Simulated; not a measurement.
# How long does PBE0 take for AlSiH5O2F2?

AlSiH5O2F2 has 11 atoms, and is taken here as neutral and with spin multiplicity 1. A geometry optimisation at the PBE0-D4/6-31G* level (108 basis functions) needed 59 s, on 2 threads of an Intel Xeon Platinum 8375C (Ice Lake).

Neighbour distances at the start include: Al–F 1.64 to 1.65 Å, Si–O 1.68 Å, Al–O 1.75 Å, Si–H 1.49 Å. No bond of normal length joins AlHOF2 and SiH4O, which come within 2.21 Å. Geometry optimisation, computed with an electronic-structure code. Settings: 6-31G* (108 functions). PBE0-D4 took 59 s on 2 threads of an Intel Xeon Platinum 8375C (Ice Lake). Result: energy −884.69966 hartree, dipole 3.81 D.

Neighbour distances at the start include: Al–F 1.64 to 1.65 Å, Si–O 1.67 Å, Al–O 1.80 Å, Si–H 1.50 to 1.51 Å. No bond of normal length joins AlHOF2 and SiH4O, which come within 2.26 Å. Geometry optimisation, run with an electronic-structure code. Settings: def2-SVP (117 functions). LDA took 27 s on 2 threads of an Intel Xeon 6975P-C (Granite Rapids). Result: energy −880.30191 hartree, dipole 4.14 D.

The PBE0-D4/6-31G* run was launched with `dft run input.yaml --threads 2 --pin off --max-ram 3072MiB --backend cpu --events-out ev --progress --plain --runs-dir out`.

Times are wall-clock times, each measured once on a shared host, where other jobs can slow it. The program was a development build of December 2026, and later builds may differ in speed. Unless noted, its times include a search for a lower state from other starts. Results belong to these settings; their convergence is not shown here.
